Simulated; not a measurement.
# How long does CCSDT(Q) take for BSiH4?

BSiH4 has 6 atoms, and is taken here as neutral and with spin multiplicity 2. A run at the CCSDT(Q)/cc-pVDZ level (52 basis functions) finished in 2.1 min, on 1 thread of an Arm Neoverse N1. Every run below took under five minutes.

Neighbour distances: Si–H 1.53 to 1.76 Å, B–H 1.19 Å. No bond of normal length joins BH2 and SiH2, which come within 1.62 Å. The geometry need not be a minimum. Single points, run with an electronic-structure code. Each one ran with 1 thread of an Arm Neoverse N1.

| Method | Basis | Energy (hartree) | Correlation energy (hartree) | Wall time | Notes |
| --- | --- | --- | --- | --- | --- |
| LDA | cc-pVDZ (52 functions) | −315.05471 | – | 4.9 s | unrestricted |
| PBE | cc-pVDZ (52 functions) | −316.35754 | – | 7.5 s | unrestricted |
| r²SCAN | cc-pVDZ (52 functions) | −316.50584 | – | 20 s | unrestricted |
| HF | cc-pVDZ (52 functions) | −315.76910 | – | 2.9 s | unrestricted |
| B3LYP | cc-pVDZ (52 functions) | −316.58881 | – | 4.3 s | unrestricted |
| PBE0 | cc-pVDZ (52 functions) | −316.38950 | – | 4.9 s | unrestricted |
| ωB97M-V | cc-pVDZ (52 functions) | −316.49456 | – | 17 s | unrestricted |
| B2PLYP | cc-pVDZ (52 functions) | −316.38696 | – | 4.8 s | 6 frozen orbitals; unrestricted |
| MP2 | 6-31G (30 functions) | −315.81124 | −0.09655 | 0.15 s | 6 frozen orbitals; restricted open-shell; no search from other starts; density fitting |
| RPA@PBE | cc-pVDZ (52 functions) | −316.12964 | −0.40103 | 8.0 s | 6 frozen orbitals; unrestricted |
| SC-NEVPT2(3,3) | cc-pVDZ (52 functions) | −315.93989 | – | 5.0 s | frozen core; restricted open-shell |
| CCSD(T) | cc-pVDZ (52 functions) | −315.99325 | −0.22414 | 25 s | 6 frozen orbitals; unrestricted |
| CCSDT(Q) | cc-pVDZ (52 functions) | −315.99556 | −0.22646 | 2.1 min | 6 frozen orbitals; unrestricted |

No ratio to PBE/cc-pVDZ is drawn for the higher levels, because of different settings or searches for a lower state. CCSDT(Q)/cc-pVDZ lies 2.31 millihartree below CCSD(T)/cc-pVDZ. The T1 diagnostic reaches 0.049, so coupled cluster is less dependable here than usual.

The CCSDT(Q)/cc-pVDZ run was launched with `dft run in.yaml --threads 1 --pin off --events-out ev --progress --plain --max-ram 2393MiB`.

Each time is the wall time of a single run on a host shared with other jobs, which makes it rough. The program was a development build of December 2026, and later builds may differ in speed. Unless noted, its times include a search for a lower state from other starts. Results belong to these settings; their convergence is not shown here.
